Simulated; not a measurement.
# The cost of calculations on C2H2FSi

C2H2FSi has 6 atoms, and is taken here with a charge of −1 and with spin multiplicity 1. A run at the CCSD(T)/def2-TZVPPD level (196 basis functions) took 55 s, on 2 threads of an Intel Xeon Platinum 8259CL (Cascade Lake). Every run below took under a minute.

Neighbour distances: Si–C 1.74 Å, C–F 1.36 Å, C–H 1.09 Å. Single points, run with an electronic-structure code. Settings: def2-TZVPPD (196 functions). Hardware for each run: 2 threads of an Intel Xeon Platinum 8259CL (Cascade Lake).
- PBE-D4: 2.4 s; energy −466.36657 hartree
- r²SCAN-D4: 3.6 s; energy −466.58159 hartree
- B3LYP-D4: 3.3 s; energy −466.72476 hartree
- PBE0-D4: 2.9 s; energy −466.37923 hartree, HOMO–LUMO gap 3.07 eV
- ωB97M-V: 9.5 s; energy −466.61103 hartree
- CCSD(T) (8 frozen orbitals): 55 s; energy −465.92805 hartree, correlation energy −0.77135 hartree

With matching settings and hardware, r²SCAN-D4 took about 1.5 times as long as PBE-D4, ωB97M-V about 4.0 times and CCSD(T) about 23 times.

The CCSD(T) run was launched with `dft run in.yaml --threads 2 --pin off --events-out ev --progress --plain --max-ram 4352MiB`.

Times are wall-clock times, each measured once on a shared host, where other jobs can slow it. The times of the program are those of a development build of December 2026. Unless noted, its times include a search for a lower state from other starts. The results hold for the settings shown, and need not be converged.
